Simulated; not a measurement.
# Timings for C5H4Cl2F2: r²SCAN, CCSD(T) and more

C5H4Cl2F2 (SMILES C=C(F)C(F)(Cl)C(=C)Cl) has 13 atoms, and is taken here as neutral and with spin multiplicity 1. A run at the CCSD(T)/def2-SVP level (154 basis functions) needed 55 s, on 4 threads of an Arm Neoverse V1.

Neighbour distances: C–Cl 1.75 to 1.82 Å, C–F 1.34 to 1.36 Å, C–C 1.33 to 1.52 Å, C–H 1.09 Å. Single points, computed with an electronic-structure code. Each run used 4 threads of an Arm Neoverse V1.
- MP2 (def2-TZVPP, 357 functions; 17 frozen orbitals): 15 s; energy −1311.33038 hartree, correlation energy −1.67116 hartree
- CCSD(T) (def2-SVP, 154 functions; 17 frozen orbitals): 55 s; energy −1310.27655 hartree, correlation energy −1.39844 hartree

No cost ratio is given, since the runs differ in settings.

Another geometry was used too. Neighbour distances: C–Cl 1.73 to 1.80 Å, C–F 1.35 to 1.36 Å, C–C 1.32 to 1.51 Å, C–H 1.07 to 1.08 Å. Single point, computed with an electronic-structure code. Settings: def2-SVP (154 functions); no search from other starts. r²SCAN-D4 took 2.4 s on 4 threads of an Arm Neoverse V1. Result: energy −1312.12725 hartree.

The CCSD(T)/def2-SVP run was launched with `dft run input.yaml --threads 4 --pin off --max-ram 7830MiB --events-out events.jsonl --progress --plain --runs-dir runs`.

Each time is the wall time of a single run on a host shared with other jobs, which makes it rough. The times of the program are those of a development build of December 2026. Unless noted, its times include a search for a lower state from other starts. Results belong to these settings; their convergence is not shown here.
